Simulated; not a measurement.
# Timings for C6H3BrN2: r²SCAN, CCSD(T) and more

C6H3BrN2 (SMILES C#Cc1nccc(Br)n1) has 12 atoms, and is taken here as neutral and with spin multiplicity 1. A run at the CCSD(T)/def2-SVP level (159 basis functions) needed 76 s, on 2 threads of an Intel Xeon Platinum 8488C (Sapphire Rapids). Every run below took under five minutes.

Neighbour distances: C–Br 1.91 Å, C–N 1.32 to 1.36 Å, C–C 1.22 to 1.44 Å, C–H 1.08 to 1.10 Å. Single points, run with an electronic-structure code. Hardware for each run: 2 threads of an Intel Xeon Platinum 8488C (Sapphire Rapids).
- MP2 (def2-TZVPP, 338 functions; 17 frozen orbitals): 23 s; energy −2911.88628 hartree, correlation energy −1.58076 hartree
- CCSD(T) (def2-SVP, 159 functions; 17 frozen orbitals): 76 s; energy −2910.99983 hartree, correlation energy −1.38977 hartree

No ratio is drawn from the two times, since the runs differ in settings.

Another geometry was used too. Neighbour distances: C–Br 1.90 Å, C–N 1.31 to 1.33 Å, C–C 1.20 to 1.42 Å, C–H 1.05 to 1.08 Å. Single point, computed with an electronic-structure code. Settings: def2-SVP (159 functions); no search from other starts. r²SCAN-D4 took 2.7 s on 2 threads of an Intel Xeon Platinum 8488C (Sapphire Rapids). Result: energy −2913.25856 hartree, HOMO–LUMO gap 3.81 eV.

The CCSD(T)/def2-SVP run was launched with `dft run input.yaml --threads 2 --pin off --max-ram 5220MiB --events-out events.jsonl --progress --plain --runs-dir runs`.

Each time is the wall time of a single run on a host shared with other jobs, which makes it rough. The program was a development build of December 2026, and later builds may differ in speed. Unless noted, its times include a search for a lower state from other starts. The results hold for the settings shown, and need not be converged.
